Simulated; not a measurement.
# CH4BCl: results and run times by method

CH4BCl has 7 atoms, and is taken here with a charge of +1 and with spin multiplicity 2. A run at the CCSD(T)/def2-TZVPP level (160 basis functions) needed 75 s, on 2 threads of an Arm Neoverse V1. Every run below took under five minutes.

Neighbour distances: C–Cl 1.78 Å, B–C 1.55 Å, C–H 1.10 Å, B–H 1.19 to 1.20 Å. Single points, computed with an electronic-structure code. Settings: unrestricted. Each one ran with 2 threads of an Arm Neoverse V1.

| Method | Basis | Energy (hartree) | Correlation energy (hartree) | Wall time | Notes |
| --- | --- | --- | --- | --- | --- |
| PBE-D4 | def2-TZVPP (160 functions) | −524.89482 | – | 6.0 s |  |
| r²SCAN-D4 | def2-TZVPP (160 functions) | −525.10450 | – | 11 s |  |
| B3LYP-D4 | def2-TZVPP (160 functions) | −525.20782 | – | 7.5 s |  |
| PBE0-D4 | def2-TZVPP (160 functions) | −524.93874 | – | 8.5 s |  |
| ωB97M-V | def2-TZVPP (160 functions) | −525.10534 | – | 30 s |  |
| B2PLYP | def2-TZVPP (160 functions) | −524.97684 | – | 8.5 s | 7 frozen orbitals |
| MP2 | def2-QZVPP (304 functions) | −524.50123 | −0.45684 | 42 s | 7 frozen orbitals |
| CCSD(T) | def2-TZVPP (160 functions) | −524.52214 | −0.49382 | 75 s | 7 frozen orbitals |

No ratio to PBE-D4/def2-TZVPP is drawn for the higher levels, because of different settings or searches for a lower state.

The CCSD(T)/def2-TZVPP run was launched with `dft run in.yaml --threads 2 --pin off --events-out ev --progress --plain --max-ram 4352MiB`.

Times are wall-clock times, each measured once on a shared host, where other jobs can slow it. The program was a development build of December 2026, and later builds may differ in speed. Unless noted, its times include a search for a lower state from other starts. The results hold for the settings shown, and need not be converged.
